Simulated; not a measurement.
# TaH2O4: results and run times by method

TaH2O4 has 7 atoms, and is taken here with a charge of −1 and with spin multiplicity 1. A run at the CCSD(T)/def2-SVPD level (143 basis functions) needed 60 s, on 4 threads of an Arm Neoverse N1, building on an earlier run.

Neighbour distances: Ta–O 1.80 to 2.01 Å, O–H 0.97 Å. Single points, run with an electronic-structure code. Settings: no search from other starts; core potential; started from an earlier run. Each one ran with 4 threads of an Arm Neoverse N1.

| Method | Basis | Energy (hartree) | Correlation energy (hartree) | HOMO–LUMO gap (eV) | Wall time | Notes |
| --- | --- | --- | --- | --- | --- | --- |
| BLYP-D4 | def2-TZVPD (221 functions) | −359.54900 | – | 3.42 | 4.4 s |  |
| PBE-D4 | def2-TZVPD (221 functions) | −359.31128 | – | 3.52 | 3.7 s |  |
| B97M-V | def2-TZVPD (221 functions) | −359.47752 | – | 3.91 | 15 s |  |
| r²SCAN-D4 | def2-TZVPD (221 functions) | −359.46338 | – | 4.32 | 8.0 s | also forces |
| PBE0-D4 | def2-TZVPD (221 functions) | −359.23471 | – | 5.56 | 4.7 s |  |
| r²SCAN0-D4 | def2-TZVPD (221 functions) | −359.34234 | – | 6.10 | 8.0 s |  |
| ωB97M-V | def2-TZVPD (221 functions) | −359.39708 | – | 8.57 | 15 s |  |
| B2PLYP | def2-TZVPD (221 functions) | −359.27124 | – | – | 9.5 s | 4 frozen orbitals |
| MP2 | def2-TZVPD (221 functions) | −358.76833 | −1.36872 | – | 4.9 s | 4 frozen orbitals |
| RPA@PBE | def2-TZVPD (221 functions) | −359.27654 | −1.96773 | – | 11 s | 4 frozen orbitals |
| CCSD(T) | def2-SVPD (143 functions) | −358.19085 | −1.16418 | – | 60 s | 4 frozen orbitals |

No ratio to PBE-D4/def2-TZVPD is drawn for the higher levels, because of different settings or a start from an earlier run.

The CCSD(T)/def2-SVPD run was launched with `dft run in.yaml --threads 4 --pin off --events-out ev --progress --plain --max-ram 3916MiB`.

Times are wall-clock times, each measured once on a host shared with other jobs, which makes it rough. The program was a development build of December 2026, and later builds may differ in speed. The results hold for the settings shown, and need not be converged.
